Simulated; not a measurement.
Timings for CH8Si3: HF and r²SCAN

CH8Si3 (SMILES [SiH]C([SiH3])[SiH3]) has 12 atoms, and is taken here as neutral and with spin multiplicity 1. A run at the r²SCAN-D4/def2-SVP level (108 basis functions) needed 2.3 s, on 2 threads of an Arm Neoverse V2.

Neighbour distances: Si–C 1.90 to 1.91 Å, Si–H 1.46 to 1.50 Å, C–H 1.10 Å. Single points, computed with an electronic-structure code. Each one ran with 2 threads of an Arm Neoverse V2.

Method     Basis                     Energy (hartree)  Wall time  Notes
r²SCAN-D4  def2-SVP (108 functions)  −910.90920        2.3 s      no search from other starts
HF         STO-3G (40 functions)     −898.81795        0.18 s

No ratio is drawn from the two times, since the runs differ in settings.

The r²SCAN-D4/def2-SVP run was launched with:
    dft run input.yaml --threads 2 --pin off --max-ram 4350MiB --events-out events.jsonl --progress --plain --runs-dir runs

Times are wall-clock times, each measured once on a shared host, where other jobs can slow it. The times of the program are those of a development build of December 2026. Unless noted, its times include a search for a lower state from other starts. The results hold for the settings shown, and need not be converged.
